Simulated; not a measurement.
# B32P31F at 2 levels of theory: results, times and hardware

The system is a supercell of composition B32P31F. A run at the HSE06 level (64 atoms, 1×1×1 shifted k mesh) took 1.7 min, on 7 threads of an Arm Neoverse V2. Every run below took under five minutes.

Starting cell: 64 atoms, edges of 9.040 Å, angles of 90°, 11.54 Å³ per atom. Relaxation of the atoms, computed with an electronic-structure code. Further output: populations. Settings: plane waves to 420 eV with PAW; a 1×1×1 shifted k mesh; no spin polarisation; symmetry off. PBEsol took 33 s on 7 threads of an Arm Neoverse V2. Result: gap 1.35 eV.

Cell: 64 atoms, edges of 9.040 Å, angles of 90°, 11.54 Å³ per atom. Its atoms' positions may differ from those above. Single point with forces, populations and analysis of states, run with an electronic-structure code. Settings: plane waves to 420 eV with PAW; a 1×1×1 shifted k mesh; no spin polarisation; symmetry off. HSE06 took 1.7 min on 7 threads of an Arm Neoverse V2. Result: gap 1.75 eV, largest force 0.448 eV/Å.

At one k point in this cell, the results of HSE06 may be off.

The HSE06 run was launched with `dft run in.yaml --threads 7 --pin off --max-ram 13300MiB --runs-dir r --events-out ev --progress --plain`.

Times are wall-clock times, each measured once on a host shared with other jobs, which makes it rough. The program was a development build of December 2026, and later builds may differ in speed. Gaps lie between the cell's highest filled and lowest empty level on the k mesh. The results hold for the settings shown, and need not be converged.
